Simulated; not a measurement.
# The cost of calculations on Sn5O5

The system is a slab of composition Sn5O5. A relaxation of the atoms at the r²SCAN level (10 atoms, 9×7×1 k mesh) needed 8.5 min, on 1 thread of an Intel Xeon Platinum 8259CL (Cascade Lake). Every run below took under ten minutes.

Starting cell: 10 atoms, edges of 3.808, 4.934 and 22.616 Å, angles of 90°. Relaxation of the atoms, run with an electronic-structure code. Settings: plane waves to 500 eV with PAW; a 9×7×1 k mesh; no spin polarisation. r²SCAN took 8.5 min on 1 thread of an Intel Xeon Platinum 8259CL (Cascade Lake). Result: gap 0.85 eV.

Another structure of this composition, at the start: 10 atoms, edges of 3.868, 5.067 and 22.736 Å, angles of 90°. Relaxation of the atoms, run with an electronic-structure code. Settings: plane waves to 420 eV with PAW; a 9×7×1 k mesh; no spin polarisation. PBE took 2.4 min on 1 thread of an Intel Xeon 6975P-C (Granite Rapids). Result: gap 0.85 eV.

The r²SCAN run was launched with `dft run input.yaml --threads 1 --pin off --max-ram 2560MiB --backend cpu --events-out ev --progress --plain --runs-dir out`.

Times are wall-clock times, each measured once on a host shared with other jobs, which makes it rough. The times of the program are those of a development build of December 2026. Gaps lie between the cell's highest filled and lowest empty level on the k mesh. Results belong to these settings; their convergence is not shown here.
